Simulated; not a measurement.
# Timings for C2H7BSi: HF and r²SCAN

C2H7BSi (SMILES [CH2]B[SiH+]C) has 11 atoms, and is taken here with a charge of +1 and with spin multiplicity 2. A run at the r²SCAN-D4/def2-SVP level (95 basis functions) finished in 3.6 s, on 2 threads of an Arm Neoverse V1. Every run below took under ten seconds.

Neighbour distances include: Si–C 1.88 Å, B–Si 1.96 Å, B–C 1.47 Å, Si–H 1.47 Å. Single points, run with an electronic-structure code. Settings: unrestricted. Each run used 2 threads of an Arm Neoverse V1.
- r²SCAN-D4 (def2-SVP, 95 functions; no search from other starts): 3.6 s; energy −394.13107 hartree
- HF (STO-3G, 31 functions): 0.16 s; energy −388.61965 hartree

No cost ratio is given, since the runs differ in settings.

The r²SCAN-D4/def2-SVP run was launched with `dft run input.yaml --threads 2 --pin off --max-ram 4350MiB --events-out events.jsonl --progress --plain --runs-dir runs`.

Each time is the wall time of a single run on a shared host, where other jobs can slow it. The program was a development build of December 2026, and later builds may differ in speed. Unless noted, its times include a search for a lower state from other starts. Results belong to these settings; their convergence is not shown here.
